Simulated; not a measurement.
# Timings for Ti12C8H2O8: PBE and r²SCAN

The system is a sheet of composition Ti12C8H2O8. A run at the r²SCAN level (30 atoms, 7×7×1 k mesh) finished in 23 s, on 8 threads of an AMD EPYC 9R45 (Zen 5). Every run below took under a minute.

Cell: 30 atoms, edges of 6.085, 6.085 and 41.800 Å, angles of 90°, 90° and 120°. Single points, computed with an electronic-structure code. Settings: a 7×7×1 k mesh; no spin polarisation. Each run used 8 threads of an AMD EPYC 9R45 (Zen 5).
- PBE (plane waves to 420 eV with PAW): 11 s; no gap
- r²SCAN (plane waves to 500 eV with PAW): 23 s; no gap

No cost ratio is given, since the runs differ in settings.

The r²SCAN run was launched with `dft run input.yaml --threads 8 --pin off --max-ram 24576MiB --backend cpu --events-out ev --progress --plain --runs-dir out`.

Each time is the wall time of a single run on a shared host, where other jobs can slow it. The times of the program are those of a development build of December 2026. Results belong to these settings; their convergence is not shown here.
